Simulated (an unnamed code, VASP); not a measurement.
# What PBE and HSE06 cost for BeZn35O35

The system is a supercell of composition BeZn35O35 with a charge of +2 per cell. A run at the HSE06 level (71 atoms, 1×1×1 k mesh) needed 2.4 min in the unnamed code, on 8 threads of an Arm Neoverse V1.

Cell: 71 atoms, edges of 9.840, 9.840 and 10.588 Å, angles of 90°, 90° and 120°, 12.50 Å³ per atom. Single points with forces, run with the unnamed code. Settings: no spin polarisation. Each one ran with 8 threads of an Arm Neoverse V1.

| Method | Basis | k mesh | Gap (eV) | Largest force (eV/Å) | Wall time |
| --- | --- | --- | --- | --- | --- |
| PBE | PAW (an earlier set), 420 eV | 1×1×1 shifted | 2.16 | 0.082 | 24 s |
| r²SCAN | PAW (an earlier set), 500 eV | 1×1×1 | 1.04 | 0.148 | 18 s |
| HSE06 | PAW (an earlier set), 420 eV | 1×1×1 | 2.35 | 0.174 | 2.4 min |

No ratio to PBE is drawn for r²SCAN or HSE06, since the runs differ in settings.

Cell: 71 atoms, edges of 9.840, 9.840 and 10.588 Å, angles of 90°, 90° and 120°, 12.50 Å³ per atom. Its atoms' positions may differ from those above. Single points with forces and stress, run with VASP 6.6.1. Settings: a 1×1×1 k mesh; no spin polarisation.

| Method | Basis | Largest force (eV/Å) | Hardware | Notes |
| --- | --- | --- | --- | --- |
| PBE | PAW (Be, O, Zn), 520 eV | 0.068 | 1 MPI rank, AMD EPYC (Zen 5) | also fields on a grid |
| r²SCAN | PAW (Be, O, Zn), 580 eV | 0.137 | 1 × NVIDIA H100 + 1 MPI rank, AMD EPYC 7R13 (Zen 3) |  |

The HSE06 run was launched with `dft run input.yaml --threads 8 --pin off --max-ram 19783MiB --backend cpu --events-out ev --progress --plain --runs-dir out`.

Each time is the wall time of a single run on a host shared with other jobs, which makes it rough. The unnamed code was a development build of December 2026, and later builds may differ in speed. Gaps lie between the cell's highest filled and lowest empty level on the k mesh. The 1×1×1 mesh is coarse, and a denser one would cost more. Results belong to these settings; their convergence is not shown here.
